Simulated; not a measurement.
# CH5GeLi: results and run times by method

CH5GeLi has 8 atoms, and is taken here as neutral and with spin multiplicity 1. A run at the r²SCAN-D4/def2-SVP level (80 basis functions) needed 4.2 s, on 1 thread of an Arm Neoverse V1.

Neighbour distances include: Ge–C 2.02 Å, Li–Ge 2.87 Å, Li–C 2.26 Å, Ge–H 1.68 Å. Single points, computed with an electronic-structure code. Each one ran with 1 thread of an Arm Neoverse V1.

| Method | Basis | Energy (hartree) | Wall time | Notes |
| --- | --- | --- | --- | --- |
| r²SCAN-D4 | def2-SVP (80 functions) | −2125.20432 | 4.2 s | no search from other starts |
| HF | STO-3G (33 functions) | −2099.31184 | 0.22 s |  |

No ratio is drawn from the two times, since the runs differ in settings.

The r²SCAN-D4/def2-SVP run was launched with `dft run input.yaml --threads 1 --pin off --max-ram 2610MiB --events-out events.jsonl --progress --plain --runs-dir runs`.

Times are wall-clock times, each measured once on a shared host, where other jobs can slow it. The program was a development build of December 2026, and later builds may differ in speed. Unless noted, its times include a search for a lower state from other starts. The results hold for the settings shown, and need not be converged.
